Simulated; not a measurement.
# Timings for GaPH6O2: BHLYP and CAM-B3LYP

GaPH6O2 has 10 atoms, and is taken here as neutral and with spin multiplicity 1. A geometry optimisation at the CAM-B3LYP-D4/def2-SVP level (108 basis functions) needed 50 s, on 4 threads of an Arm Neoverse V2.

Neighbour distances at the start include: Ga–P 2.29 Å, Ga–O 1.78 Å, P–H 1.42 to 1.43 Å, O–H 0.96 Å. No bond of normal length joins GaPH4O2 and H2, which come within 2.63 Å. Geometry optimisation, computed with an electronic-structure code. Settings: def2-SVP (108 functions). CAM-B3LYP-D4 took 50 s on 4 threads of an Arm Neoverse V2. Result: energy −2419.90276 hartree, dipole 1.95 D.

Neighbour distances at the start include: Ga–P 2.29 Å, Ga–O 1.77 to 1.78 Å, P–H 1.42 Å, O–H 0.95 to 0.96 Å. No bond of normal length joins GaPH4O2 and H2, which come within 2.69 Å. Geometry optimisation, run with an electronic-structure code. Settings: def2-SVP (108 functions). BHLYP-D4 took 34 s on 2 threads of an Intel Xeon 6975P-C (Granite Rapids). Result: energy −2419.72621 hartree, dipole 2.00 D.

The CAM-B3LYP-D4 run was launched with `dft run input.yaml --threads 4 --pin off --max-ram 5120MiB --backend cpu --events-out ev --progress --plain --runs-dir out`.

Each time is the wall time of a single run on a shared host, where other jobs can slow it. The times of the program are those of a development build of December 2026. Unless noted, its times include a search for a lower state from other starts. The results hold for the settings shown, and need not be converged.
